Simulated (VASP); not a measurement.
# Timings for SrCo2O3: PBE and r²SCAN

The system is a crystal of composition SrCo2O3. A run at the r²SCAN level (6 atoms, 6×6×6 k mesh) needed 47 min in VASP, with 1 MPI rank on an AMD EPYC (Zen 5).

Cell: 6 atoms, space group Cmmm, edges of 3.924, 6.096 and 3.486 Å, angles of 90°, 90° and 71.2°, 13.16 Å³ per atom. Single points with forces, stress and populations, computed with VASP 6.6.1. Settings: spin-polarised.
- PBE (plane waves to 600 eV with PAW (Co, O, Sr_sv); 5×5×5 mesh): 4.0 min with 1 MPI rank on an Intel Xeon; no gap, pressure −1.8 GPa, largest force 0.312 eV/Å, net moment 3.73 μB
- r²SCAN (plane waves to 660 eV with PAW (Co, O, Sr_sv); 6×6×6 mesh; also fields on a grid): 47 min with 1 MPI rank on an AMD EPYC (Zen 5); no gap, pressure 2.8 GPa, largest force 0.223 eV/Å, net moment 4.92 μB

No cost ratio is given, since the runs differ in hardware and settings. The time of r²SCAN includes a first step with PBE, which took 7.1 min.

Each step of the r²SCAN run was launched with `mpirun -np 1 vasp_std > vasp.out`.

Times are wall-clock times, each measured once on a shared host, where other jobs can slow it. The results hold for the settings shown, and need not be converged.
